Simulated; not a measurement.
What PBEsol and r²SCAN cost for CdIn2Te4

The system is a crystal of composition CdIn2Te4. A relaxation of cell and atoms at the r²SCAN+rVV10 level (7 atoms, 4×6×4 k mesh) finished in 3.0 min, on 4 threads of an Arm Neoverse V1. Every run below took under five minutes.

Starting cell: 7 atoms, space group P2/m, edges of 7.284, 4.177 and 7.358 Å, angles of 90°, 109.1° and 90°, 30.22 Å³ per atom. Relaxation of cell and atoms, computed with an electronic-structure code. Settings: plane waves to 500 eV with PAW; a 4×6×4 k mesh; no spin polarisation. r²SCAN+rVV10 took 3.0 min on 4 threads of an Arm Neoverse V1. Result: relaxed volume 30.80 Å³/atom, no gap.

Starting cell: 7 atoms, space group P1, edges of 7.297, 4.117 and 7.454 Å, angles of 89.7°, 109.5° and 89°, 30.14 Å³ per atom. Relaxation of cell and atoms, run with an electronic-structure code. Further output: fields on a grid. Settings: plane waves to 420 eV with PAW; a 4×4×4 k mesh; no spin polarisation. PBEsol took 2.0 min on 4 threads of an Arm Neoverse V1. Result: relaxed volume 30.18 Å³/atom, no gap.

The r²SCAN+rVV10 run was launched with:
    dft run input.yaml --threads 4 --pin off --max-ram 4608MiB --backend cpu --events-out ev --progress --plain --runs-dir out

Times are wall-clock times, each measured once on a host shared with other jobs, which makes it rough. The times of the program are those of a development build of December 2026. Results belong to these settings; their convergence is not shown here.
